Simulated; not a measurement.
# How long does r²SCAN take for C2H5BBe?

C2H5BBe (SMILES [BeH][B]1CC1) has 9 atoms, and is taken here as neutral and with spin multiplicity 1. A run at the r²SCAN-D4/def2-SVP level (76 basis functions) finished in 1.6 s, on 1 thread of an Arm Neoverse V2.

Neighbour distances include: C–C 1.50 Å, B–C 1.56 Å, Be–B 1.80 Å, C–H 1.08 Å. Single points, run with an electronic-structure code. Each run used 1 thread of an Arm Neoverse V2.
- r²SCAN-D4 (def2-SVP, 76 functions; no search from other starts): 1.6 s; energy −118.54969 hartree
- HF (STO-3G, 25 functions): 0.12 s; energy −116.44345 hartree

No cost ratio is given, since the runs differ in settings.

The r²SCAN-D4/def2-SVP run was launched with `dft run input.yaml --threads 1 --pin off --max-ram 2610MiB --events-out events.jsonl --progress --plain --runs-dir runs`.

Times are wall-clock times, each measured once on a host shared with other jobs, which makes it rough. The times of the program are those of a development build of December 2026. Unless noted, its times include a search for a lower state from other starts. Results belong to these settings; their convergence is not shown here.
